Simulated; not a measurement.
# C16H10 at 2 levels of theory: results, times and hardware

C16H10 (SMILES C#Cc1ccc(C#Cc2ccccc2)cc1) has 26 atoms, and is taken here as neutral and with spin multiplicity 3, which need not be its ground state. A run at the PBE0-D4/def2-TZVP level (556 basis functions) needed 8.0 s, on one NVIDIA H100 GPU and 2 threads of an AMD EPYC 7R13 (Zen 3). Every run below took under ten seconds.

Neighbour distances: C–C 1.23 to 1.43 Å, C–H 1.08 to 1.10 Å. Single points, computed with an electronic-structure code. Settings: def2-TZVP (556 functions); unrestricted; no search from other starts; density fitting. Each run used one NVIDIA H100 GPU and 2 threads of an AMD EPYC 7R13 (Zen 3).

| Method | Energy (hartree) | Wall time | Notes |
| --- | --- | --- | --- |
| PBE-D4 | −614.95276 | 5.5 s | started from an earlier run |
| PBE0-D4 | −614.98511 | 8.0 s |  |

No cost ratio is given, since the runs differ in settings.

The PBE0-D4 run was launched with `dft run in.yaml --threads 2 --pin off --events-out ev --progress --plain --max-ram 22528MiB --backend cuda --devices 0, --max-vram 18GiB`.

Each time is the wall time of a single run on a shared host, where other jobs can slow it. Other jobs may have used the GPU too. The program was a development build of December 2026, and later builds may differ in speed. Results belong to these settings; their convergence is not shown here.
